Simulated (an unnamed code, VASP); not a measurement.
# How long does HSE06 take for Zn10Si12S10?

The system is an interface cell of composition Zn10Si12S10. A run at the HSE06 level (32 atoms, 4×3×1 k mesh) needed 42 s in the unnamed code, on one NVIDIA H100 GPU and 4 threads of an AMD EPYC 7R13 (Zen 3).

Cell: 32 atoms, edges of 3.842, 5.433 and 30.300 Å, angles of 90°. Single points with forces, populations and analysis of states, run with the unnamed code. Settings: a 4×3×1 k mesh; no spin polarisation. Each run used one NVIDIA H100 GPU and 4 threads of an AMD EPYC 7R13 (Zen 3).
- r²SCAN (plane waves to 500 eV with PAW): 6.8 s; gap 1.10 eV, largest force 0.096 eV/Å
- HSE06 (plane waves to 420 eV with PAW): 42 s; gap 1.51 eV, largest force 0.253 eV/Å

No cost ratio is given, since the runs differ in settings.

Another structure of this composition: 32 atoms, edges of 3.842, 5.433 and 30.259 Å, angles of 90°. Single point with forces, stress and fields on a grid, run with VASP 6.6.1. Settings: plane waves to 400 eV with PAW (S, Si, Zn); a 6×4×1 k mesh; no spin polarisation. PBEsol result: gap 0.80 eV, largest force 0.909 eV/Å.

The forces show that the atoms are well away from equilibrium.

The HSE06 run was launched with `dft run in.yaml --threads 4 --pin off --max-ram 61750MiB --runs-dir r --events-out ev --progress --plain --backend cuda --devices 0, --max-vram 37GiB`.

Times are wall-clock times, each measured once on a shared host, where other jobs can slow it. Other jobs may have used the GPU too. The unnamed code was a development build of December 2026, and later builds may differ in speed. Gaps lie between the cell's highest filled and lowest empty level on the k mesh. Results belong to these settings; their convergence is not shown here.
